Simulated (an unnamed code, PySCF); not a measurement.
# Timings for C5H12Ge: r²SCAN and more

C5H12Ge (SMILES C=[C]([GeH3])CCC) has 18 atoms, and is taken here as neutral and with spin multiplicity 1.

Neighbour distances: Ge–C 1.96 Å, C–C 1.32 to 1.53 Å, Ge–H 1.49 to 1.50 Å, C–H 1.08 to 1.10 Å. Single points, run with the unnamed code. Hardware for each run: 4 threads of an Intel Xeon Platinum 8259CL (Cascade Lake).

| Method | Basis | Energy (hartree) | Wall time | Notes |
| --- | --- | --- | --- | --- |
| r²SCAN-D4 | def2-SVP (162 functions) | −2274.18717 | 2.0 s | no search from other starts |
| HF | STO-3G (55 functions) | −2245.76341 | 0.38 s |  |

No ratio is drawn from the two times, since the runs differ in settings.

Neighbour distances: Ge–C 1.96 Å, C–C 1.32 to 1.53 Å, Ge–H 1.49 to 1.50 Å, C–H 1.08 to 1.10 Å. NMR calculation with field gradients, run with PySCF 2.14.0 (with in-house routines). Settings: pcSseg-1 (186 functions); density fitting; PBE0. Result: mean C shielding 111.7 ppm, mean H shielding 28.91 ppm, HOMO–LUMO gap 7.48 eV.

The r²SCAN-D4/def2-SVP run was launched with `dft run input.yaml --threads 4 --pin off --max-ram 7830MiB --events-out events.jsonl --progress --plain --runs-dir runs`.

Times are wall-clock times, each measured once on a host shared with other jobs, which makes it rough. The unnamed code was a development build of December 2026, and later builds may differ in speed. Unless noted, its times include a search for a lower state from other starts. The results hold for the settings shown, and need not be converged.
